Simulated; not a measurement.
# How long does r²SCAN take for La2Ni2In?

The system is a crystal of composition La2Ni2In. A relaxation of cell and atoms at the r²SCAN level (10 atoms, 6×6×10 k mesh) needed 4.4 min, on 4 threads of an Arm Neoverse V2. Every run below took under five minutes.

Starting cell: 10 atoms, space group P4/mbm, edges of 7.674, 7.674 and 3.882 Å, angles of 90°, 22.86 Å³ per atom. Relaxations of cell and atoms, computed with an electronic-structure code. Settings: a 6×6×10 k mesh; no spin polarisation. Each one ran with 4 threads of an Arm Neoverse V2.
- PBE-D3(BJ) (plane waves to 420 eV with PAW): 2.3 min; relaxed volume 21.86 Å³/atom, no gap
- PBEsol (plane waves to 420 eV with PAW): 2.6 min; relaxed volume 21.56 Å³/atom, no gap
- r²SCAN (plane waves to 500 eV with PAW): 4.4 min; relaxed volume 22.55 Å³/atom, no gap

No ratio to PBE-D3(BJ) is drawn for r²SCAN, since the runs differ in settings.

The r²SCAN run was launched with `dft run input.yaml --threads 4 --pin off --max-ram 10240MiB --backend cpu --events-out ev --progress --plain --runs-dir out`.

Times are wall-clock times, each measured once on a shared host, where other jobs can slow it. The times of the program are those of a development build of December 2026. The results hold for the settings shown, and need not be converged.
